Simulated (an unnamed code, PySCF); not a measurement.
# Timings for C4H9NOSe: r²SCAN, CCSD(T) and more

C4H9NOSe (SMILES CN(C)C(=O)C[SeH]) has 16 atoms, and is taken here as neutral and with spin multiplicity 1. A run at the CCSD(T)/def2-SVP level (161 basis functions) finished in 76 s in the unnamed code, on 4 threads of an Arm Neoverse V1.

Neighbour distances include: C–Se 1.99 Å, C–O 1.22 Å, C–N 1.37 to 1.45 Å, C–C 1.52 Å. Single points, run with the unnamed code. Each one ran with 4 threads of an Arm Neoverse V1.

| Method | Basis | Energy (hartree) | Correlation energy (hartree) | Wall time | Notes |
| --- | --- | --- | --- | --- | --- |
| MP2 | def2-TZVPP (360 functions) | −2687.37225 | −1.39605 | 14 s | 15 frozen orbitals |
| CCSD(T) | def2-SVP (161 functions) | −2686.59510 | −1.23984 | 76 s | 15 frozen orbitals |

No cost ratio is given, since the runs differ in settings.

Another geometry was used too. Neighbour distances include: C–Se 1.96 Å, C–O 1.22 Å, C–N 1.35 to 1.45 Å, C–C 1.52 Å. TDDFT calculation with polarisability, run with PySCF 2.14.0 (with in-house routines). Settings: def2-SVPD (236 functions); density fitting; PBE0 (6 singlets and 2 triplets). Result: lowest singlet excitation 4.88 eV, HOMO–LUMO gap 6.26 eV.

Another geometry was used too. Neighbour distances include: C–Se 1.98 Å, C–O 1.22 Å, C–N 1.35 to 1.45 Å, C–C 1.51 Å. Single point, computed with the unnamed code. Settings: def2-SVP (161 functions); no search from other starts. r²SCAN-D4 took 2.9 s on 4 threads of an Arm Neoverse V1. Result: energy −2688.70327 hartree.

The CCSD(T)/def2-SVP run was launched with `dft run input.yaml --threads 4 --pin off --max-ram 7830MiB --events-out events.jsonl --progress --plain --runs-dir runs`.

Times are wall-clock times, each measured once on a shared host, where other jobs can slow it. The times of the unnamed code are those of a development build of December 2026. Unless noted, its times include a search for a lower state from other starts. Results belong to these settings; their convergence is not shown here.
